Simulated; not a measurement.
# What HF and r²SCAN cost for C4H4F

C4H4F (SMILES FC1C=C[CH-]1) has 9 atoms, and is taken here with a charge of −1 and with spin multiplicity 1. A run at the r²SCAN-D4/def2-SVPD level (135 basis functions) needed 3.0 s, on 2 threads of an Intel Xeon at 2.5 GHz (Skylake/Cascade Lake).

Neighbour distances: C–F 1.42 Å, C–C 1.39 to 1.53 Å, C–H 1.08 to 1.10 Å. Single points, run with an electronic-structure code. Each one ran with 2 threads of an Intel Xeon at 2.5 GHz (Skylake/Cascade Lake).

| Method | Basis | Energy (hartree) | Wall time | Notes |
| --- | --- | --- | --- | --- |
| r²SCAN-D4 | def2-SVPD (135 functions) | −254.25629 | 3.0 s | no search from other starts |
| HF | STO-3G (29 functions) | −249.66291 | 0.31 s |  |

No ratio is drawn from the two times, since the runs differ in settings.

The r²SCAN-D4/def2-SVPD run was launched with `dft run input.yaml --threads 2 --pin off --max-ram 4350MiB --events-out events.jsonl --progress --plain --runs-dir runs`.

Times are wall-clock times, each measured once on a shared host, where other jobs can slow it. The times of the program are those of a development build of December 2026. Unless noted, its times include a search for a lower state from other starts. The results hold for the settings shown, and need not be converged.
